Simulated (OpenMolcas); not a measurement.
Timings for AlH2S: PBE, CCSD(T) and more

AlH2S has 4 atoms, and is taken here with a charge of +1 and with spin multiplicity 1. A run at the CCSD(T)/STO-3G level (20 basis functions) took 2.2 s in OpenMolcas, on 1 thread of an Intel Xeon 6975P-C (Granite Rapids).

Neighbour distances: Al–S 2.22 Å, S–H 1.33 Å, Al–H 1.57 Å. Single points, run with OpenMolcas 26.06. Settings: STO-3G (20 functions). Each one ran with 1 thread of an Intel Xeon 6975P-C (Granite Rapids).

Method   Energy (hartree)  Correlation energy (hartree)  HOMO–LUMO gap (eV)  Wall time  Notes
PBE      −633.92898        –                             1.72                4.8 s
SVWN5    −631.76584        –                             1.71                3.3 s
r²SCAN   −634.21772        –                             1.95                4.2 s
HF       −633.15737        –                             10.14               1.6 s
B3LYP    −634.26896        –                             3.22                4.5 s
M06-2X   −634.27958        –                             5.63                3.9 s
PBE0     −634.01737        –                             3.65                3.3 s
B2PLYP   −633.97657        –                             –                   3.6 s      10 frozen orbitals
MP2      −633.21718        −0.05981                      –                   1.4 s      10 frozen orbitals
CISD     −633.24093        −0.08356                      –                   1.7 s      10 frozen orbitals
CCSD(T)  −633.24823        −0.09086                      –                   2.2 s      10 frozen orbitals

With matching settings and hardware, r²SCAN took about 0.88 times as long as PBE, PBE0 about 0.69 times and B2PLYP about 0.75 times. A ratio under one can come from fewer iterations or a quieter host. No ratio to PBE is drawn for MP2, CISD or CCSD(T), because of a very short run. MP2 gives 66 % of the correlation energy of CCSD(T).

The CCSD(T) run was launched with:
    pymolcas run.inp > run.log

Each time is the wall time of a single run on a host shared with other jobs, which makes it rough. Results belong to these settings; their convergence is not shown here.
